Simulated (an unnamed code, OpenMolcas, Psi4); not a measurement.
How long does CCSD(T) take for HfH2O2Cl2?

HfH2O2Cl2 has 7 atoms, and is taken here with a charge of +1 and with spin multiplicity 2. A run at the CCSD(T)/def2-SVP level (106 basis functions) finished in 3.5 min in the unnamed code, on 1 thread of an AMD EPYC 9R45 (Zen 5).

Neighbour distances: Hf–Cl 2.36 Å, Hf–O 1.90 Å, O–H 0.95 Å. Single points, run with the unnamed code. Settings: def2-SVP (106 functions); unrestricted; core potential. Each run used 1 thread of an AMD EPYC 9R45 (Zen 5).

Method   Energy (hartree)  Correlation energy (hartree)  Wall time  Notes
PBE      −1119.07351       –                             32 s
revPBE   −1119.41698       –                             34 s
r²SCAN   −1119.47229       –                             2.6 min
HF       −1116.87314       –                             25 s
B3LYP    −1119.61553       –                             34 s
PBE0     −1119.08838       –                             36 s
ωB97M-V  −1119.38644       –                             4.1 min
B2PLYP   −1119.01059       –                             43 s       12 frozen orbitals
MP2      −1117.71302       −0.83988                      32 s       12 frozen orbitals
CCSD(T)  −1117.76812       −0.89497                      3.5 min    12 frozen orbitals

No ratio to PBE is drawn for the higher levels, because of different settings or searches for a lower state. MP2 gives 94 % of the correlation energy of CCSD(T).

The geometry is the same as above. Single points, run with Psi4 1.11. Settings: def2-SVP (106 functions); unrestricted; core potential.

Method      Energy (hartree)  Correlation energy (hartree)  Notes
PBE         −1119.07351       –                             also forces
r²SCAN      −1119.47195       –                             also forces
HF          −1116.87284       –                             also forces
ωB97M-V     −1119.38635       –
DSD-PBEP86  −1118.40427       –                             12 frozen orbitals; density fitting for correlation
CCSD        −1117.74456       −0.87173                      12 frozen orbitals

No ratio to PBE is drawn for the higher levels, since the runs differ in hardware or settings. The T1 diagnostic reaches 0.072, so coupled cluster is less dependable here than usual.

The geometry is the same as above. Single points, run with OpenMolcas 26.06. Settings: def2-SVP (106 functions); unrestricted; core potential. Hardware for each run: 1 thread of an Intel Xeon 6975P-C (Granite Rapids).

Method  Energy (hartree)
PBE     −1119.07351
r²SCAN  −1119.47188
HF      −1116.85926
B3LYP   −1119.61553

The CCSD(T) run was launched with:
    dft run run.yaml --threads 1 --pin off --max-ram 3480MiB --events-out events.jsonl --progress --plain --runs-dir runs

Times are wall-clock times, each measured once on a shared host, where other jobs can slow it. The times of the unnamed code are those of a development build of December 2026. Unless noted, its times include a search for a lower state from other starts. The results hold for the settings shown, and need not be converged.
